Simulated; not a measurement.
# The cost of calculations on Ca2TiSnSi2O10

The system is a periodic cell of composition Ca2TiSnSi2O10. A run at the r²SCAN level (16 atoms, 5×5×4 k mesh) needed 89 s, on 1 thread of an Intel Xeon Platinum 8488C (Sapphire Rapids).

Cell: 16 atoms, space group P-1, edges of 5.564, 5.570 and 7.223 Å, angles of 104.1°, 104.2° and 105.7°, 12.32 Å³ per atom. Single points with forces, stress, populations and field gradients, run with an electronic-structure code. Settings: a 5×5×4 k mesh; no spin polarisation. Hardware for each run: 1 thread of an Intel Xeon Platinum 8488C (Sapphire Rapids).

| Method | Basis | Gap (eV) | Pressure (GPa) | Largest force (eV/Å) | Wall time |
| --- | --- | --- | --- | --- | --- |
| PBE | PAW, 420 eV | 3.16 | −0.7 | 0.108 | 44 s |
| r²SCAN | PAW, 500 eV | 3.54 | −6.0 | 0.433 | 89 s |

No ratio is drawn from the two times, since the runs differ in settings.

The r²SCAN run was launched with `dft run input.yaml --threads 1 --pin off --max-ram 2560MiB --backend cpu --events-out ev --progress --plain --runs-dir out`.

Times are wall-clock times, each measured once on a shared host, where other jobs can slow it. The times of the program are those of a development build of December 2026. Gaps are read on the k mesh, which can miss the band edges. The results hold for the settings shown, and need not be converged.
